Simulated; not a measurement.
TaBr5: results and run times by method

The system is a crystal of composition TaBr5. A run at the r²SCAN level (6 atoms, 6×6×4 k mesh) finished in 52 s, on 1 thread of an Intel Xeon Platinum 8259CL (Cascade Lake).

Starting cell: 6 atoms, space group P-62m, edges of 4.865, 4.865 and 9.739 Å, angles of 90°, 90° and 120°, 33.27 Å³ per atom. Relaxation of cell and atoms, run with an electronic-structure code. Settings: plane waves to 420 eV with PAW; a 3×3×2 k mesh; no spin polarisation. PBE took 73 s on 1 thread of an Intel Xeon Platinum 8259CL (Cascade Lake). Result: relaxed volume 70.39 Å³/atom, gap 2.59 eV.

Another cell: 6 atoms, space group P-62m, edges of 7.629, 7.629 and 9.277 Å, angles of 90°, 90° and 120°, 77.94 Å³ per atom. Single point with forces and stress, computed with an electronic-structure code. Settings: plane waves to 500 eV with PAW; a 6×6×4 k mesh; no spin polarisation. r²SCAN took 52 s on 1 thread of an Intel Xeon Platinum 8259CL (Cascade Lake). Result: gap 2.88 eV, pressure −0.3 GPa, largest force 0.209 eV/Å.

The r²SCAN run was launched with:
    dft run input.yaml --threads 1 --pin off --max-ram 2560MiB --backend cpu --events-out ev --progress --plain --runs-dir out

Times are wall-clock times, each measured once on a host shared with other jobs, which makes it rough. The program was a development build of December 2026, and later builds may differ in speed. Gaps are read on the k mesh, which can miss the band edges. Results belong to these settings; their convergence is not shown here.
